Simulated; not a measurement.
# CH2ClFSi: results and run times by method

CH2ClFSi (SMILES C#[Si]F.Cl) has 6 atoms, and is taken here as neutral and with spin multiplicity 1. A run at the r²SCAN-D4/def2-SVP level (74 basis functions) finished in 1.8 s, on 1 thread of an Arm Neoverse V2.

Neighbour distances: Si–F 1.60 Å, Si–C 1.70 Å, Cl–H 1.28 Å, C–H 1.08 Å. No bond of normal length joins CHFSi and HCl, which come within 2.23 Å. Single points, computed with an electronic-structure code. Each run used 1 thread of an Arm Neoverse V2.
- r²SCAN-D4 (def2-SVP, 74 functions; no search from other starts): 1.8 s; energy −888.25149 hartree
- HF (STO-3G, 30 functions): 0.14 s; energy −876.50409 hartree

No ratio is drawn from the two times, since the runs differ in settings.

The r²SCAN-D4/def2-SVP run was launched with `dft run input.yaml --threads 1 --pin off --max-ram 2610MiB --events-out events.jsonl --progress --plain --runs-dir runs`.

Times are wall-clock times, each measured once on a host shared with other jobs, which makes it rough. The times of the program are those of a development build of December 2026. Unless noted, its times include a search for a lower state from other starts. Results belong to these settings; their convergence is not shown here.
